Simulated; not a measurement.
C4H7ClSi at 3 levels of theory: results, times and hardware

C4H7ClSi (SMILES C#C[SiH](C)CCl) has 13 atoms, and is taken here as neutral and with spin multiplicity 1. A run at the CCSD(T)/def2-SVP level (127 basis functions) needed 7.2 s, on 2 threads of an Intel Xeon 6975P-C (Granite Rapids). Every run below took under ten seconds.

Neighbour distances include: C–Cl 1.81 Å, Si–C 1.85 to 1.91 Å, C–C 1.23 Å, Si–H 1.50 Å. Single points, run with an electronic-structure code. Each one ran with 2 threads of an Intel Xeon 6975P-C (Granite Rapids).

Method   Basis                       Energy (hartree)  Correlation energy (hartree)  Wall time  Notes
MP2      def2-TZVPP (306 functions)  −904.98740        −0.96280                      7.2 s      14 frozen orbitals
CCSD(T)  def2-SVP (127 functions)    −904.44560        −0.85831                      7.2 s      14 frozen orbitals

No ratio is drawn from the two times, since the runs differ in settings.

Another geometry was used too. Neighbour distances include: C–Cl 1.79 Å, Si–C 1.85 to 1.92 Å, C–C 1.20 Å, Si–H 1.47 Å. Single point, run with an electronic-structure code. Settings: def2-SVP (127 functions); no search from other starts. r²SCAN-D4 took 1.3 s on 2 threads of an Intel Xeon 6975P-C (Granite Rapids). Result: energy −905.77723 hartree, HOMO–LUMO gap 5.91 eV.

The CCSD(T)/def2-SVP run was launched with:
    dft run input.yaml --threads 2 --pin off --max-ram 5220MiB --events-out events.jsonl --progress --plain --runs-dir runs

Each time is the wall time of a single run on a host shared with other jobs, which makes it rough. The program was a development build of December 2026, and later builds may differ in speed. Unless noted, its times include a search for a lower state from other starts. The results hold for the settings shown, and need not be converged.
